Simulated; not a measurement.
# What HF and r²SCAN cost for CHB2FO

CHB2FO (SMILES B=C(F)B=O) has 6 atoms, and is taken here as neutral and with spin multiplicity 1. A run at the r²SCAN-D4/def2-SVP level (75 basis functions) needed 0.99 s, on 2 threads of an Intel Xeon Platinum 8259CL (Cascade Lake). Every run below took under ten seconds.

Neighbour distances: C–F 1.36 Å, B–O 1.19 Å, B–C 1.39 to 1.54 Å, B–H 1.14 Å. Single points, computed with an electronic-structure code. Each one ran with 2 threads of an Intel Xeon Platinum 8259CL (Cascade Lake).
- r²SCAN-D4 (def2-SVP, 75 functions; no search from other starts): 0.99 s; energy −263.08721 hartree, HOMO–LUMO gap 2.67 eV
- HF (STO-3G, 26 functions): 0.14 s; energy −258.55966 hartree

No cost ratio is given, since the runs differ in settings.

The r²SCAN-D4/def2-SVP run was launched with `dft run input.yaml --threads 2 --pin off --max-ram 4350MiB --events-out events.jsonl --progress --plain --runs-dir runs`.

Times are wall-clock times, each measured once on a shared host, where other jobs can slow it. The times of the program are those of a development build of December 2026. Unless noted, its times include a search for a lower state from other starts. Results belong to these settings; their convergence is not shown here.
